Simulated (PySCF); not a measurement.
# C6H7BrO at 3 levels of theory: results, times and hardware

C6H7BrO (SMILES C=CC(C)=CC(=O)Br) has 15 atoms, and is taken here as neutral and with spin multiplicity 1. An NMR calculation at the PBE0/pcSseg-1 level (195 basis functions) finished in 36 s in PySCF, on 1 thread of an Arm Neoverse V1.

Neighbour distances: C–Br 2.00 Å, C–O 1.19 Å, C–C 1.33 to 1.49 Å, C–H 1.08 to 1.09 Å. NMR calculations with field gradients and a triplet excitation, computed with PySCF 2.14.0 (with in-house routines). Settings: density fitting. Each one ran with 1 thread of an Arm Neoverse V1.

| Method | Basis | Mean C shielding (ppm) | Mean H shielding (ppm) | HOMO–LUMO gap (eV) | Wall time |
| --- | --- | --- | --- | --- | --- |
| PBE | def2-SVP (165 functions) | 70.4 | 27.23 | 2.88 | 39 s |
| B97-2 | pcSseg-1 (195 functions) | 58.7 | 27.15 | 4.66 | 39 s |
| PBE0 | pcSseg-1 (195 functions) | 56.7 | 27.01 | 4.93 | 36 s |

No ratio to PBE/def2-SVP is drawn for B97-2/pcSseg-1 or PBE0/pcSseg-1, since the runs differ in settings.

Each time is the wall time of a single run on a shared host, where other jobs can slow it. Results belong to these settings; their convergence is not shown here.
